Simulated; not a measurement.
# C3H2N at 6 levels of theory: results, times and hardware

C3H2N has 6 atoms, and is taken here as neutral and with spin multiplicity 2. A run at the CCSD(T)/def2-TZVPP level (152 basis functions) took 64 s, on 2 threads of an Arm Neoverse V2. Every run below took under five minutes.

Neighbour distances: C–N 1.17 to 1.37 Å, C–C 1.31 Å, C–H 1.08 to 1.09 Å. Single points, computed with an electronic-structure code. Settings: def2-TZVPP (152 functions); unrestricted. Each run used 2 threads of an Arm Neoverse V2.
- PBE-D4: 1.8 s; energy −169.96013 hartree
- r²SCAN-D4: 4.7 s; energy −170.07271 hartree
- B3LYP-D4: 2.5 s; energy −170.18163 hartree
- PBE0-D4: 2.4 s; energy −169.96536 hartree
- ωB97M-V: 7.5 s; energy −170.11142 hartree
- CCSD(T) (4 frozen orbitals): 64 s; energy −169.80862 hartree, correlation energy −0.65155 hartree

No ratio to PBE-D4 is drawn for the higher levels, because of different settings or searches for a lower state. ⟨S²⟩ of the unrestricted determinant reaches 1.02, against 0.75 for a pure spin state.

The CCSD(T) run was launched with `dft run in.yaml --threads 2 --pin off --events-out ev --progress --plain --max-ram 4352MiB`.

Times are wall-clock times, each measured once on a shared host, where other jobs can slow it. The times of the program are those of a development build of December 2026. Unless noted, its times include a search for a lower state from other starts. The results hold for the settings shown, and need not be converged.
